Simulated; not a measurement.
# La4S7 at 3 levels of theory: results, times and hardware

The system is a crystal of composition La4S7. A run at the r²SCAN level (11 atoms, 6×6×6 k mesh) took 35 s, on 4 threads of an Arm Neoverse V2. Every run below took under five minutes.

Cell: 11 atoms, space group I-42m, edges of 9.097 Å, angles of 143.2°, 143.2° and 53.1°, 24.44 Å³ per atom. Single points with forces, stress and populations, computed with an electronic-structure code. Settings: a 6×6×6 k mesh; no spin polarisation. Each run used 4 threads of an Arm Neoverse V2.
- LDA (plane waves to 420 eV with PAW): 12 s; no gap, pressure −5.0 GPa, largest force 0.056 eV/Å
- PBEsol (plane waves to 420 eV with PAW): 12 s; no gap, pressure −3.3 GPa, largest force 0.036 eV/Å
- r²SCAN (plane waves to 500 eV with PAW; also fields on a grid): 35 s; no gap, pressure 0.1 GPa, largest force 0.023 eV/Å

No ratio to LDA is drawn for r²SCAN, since the runs differ in settings.

Starting cell: 11 atoms, space group I-42m, edges of 9.086 Å, angles of 143.1°, 143.1° and 53.2°, 24.44 Å³ per atom. Relaxation at fixed volume, run with an electronic-structure code. Settings: plane waves to 500 eV with PAW; a 6×6×6 k mesh; no spin polarisation. r²SCAN took 96 s on 4 threads of an Arm Neoverse V1. Result: no gap.

The r²SCAN (single point) run was launched with `dft run input.yaml --threads 4 --pin off --max-ram 8192MiB --backend cpu --events-out ev --progress --plain --runs-dir out`.

Times are wall-clock times, each measured once on a host shared with other jobs, which makes it rough. The program was a development build of December 2026, and later builds may differ in speed. The results hold for the settings shown, and need not be converged.
